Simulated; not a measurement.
# GaAlSiH3O at 2 levels of theory: results, times and hardware

GaAlSiH3O (SMILES [AlH2][SiH][O][Ga]) has 7 atoms, and is taken here as neutral and with spin multiplicity 2. A run at the r²SCAN-D4/def2-SVP level (97 basis functions) took 1.9 s, on 2 threads of an Intel Xeon 6975P-C (Granite Rapids). Every run below took under ten seconds.

Neighbour distances include: Ga–O 1.79 Å, Al–Si 2.39 Å, Si–O 1.65 Å, Si–H 1.50 Å. Single points, computed with an electronic-structure code. Settings: unrestricted. Each one ran with 2 threads of an Intel Xeon 6975P-C (Granite Rapids).
- r²SCAN-D4 (def2-SVP, 97 functions; no search from other starts): 1.9 s; energy −2533.23323 hartree
- HF (STO-3G, 44 functions): 5.7 s; energy −2501.15443 hartree

No cost ratio is given, since the runs differ in settings. ⟨S²⟩ of the unrestricted determinant reaches 2.18, against 0.75 for a pure spin state.

The r²SCAN-D4/def2-SVP run was launched with `dft run input.yaml --threads 2 --pin off --max-ram 4350MiB --events-out events.jsonl --progress --plain --runs-dir runs`.

Each time is the wall time of a single run on a shared host, where other jobs can slow it. The times of the program are those of a development build of December 2026. Unless noted, its times include a search for a lower state from other starts. Results belong to these settings; their convergence is not shown here.
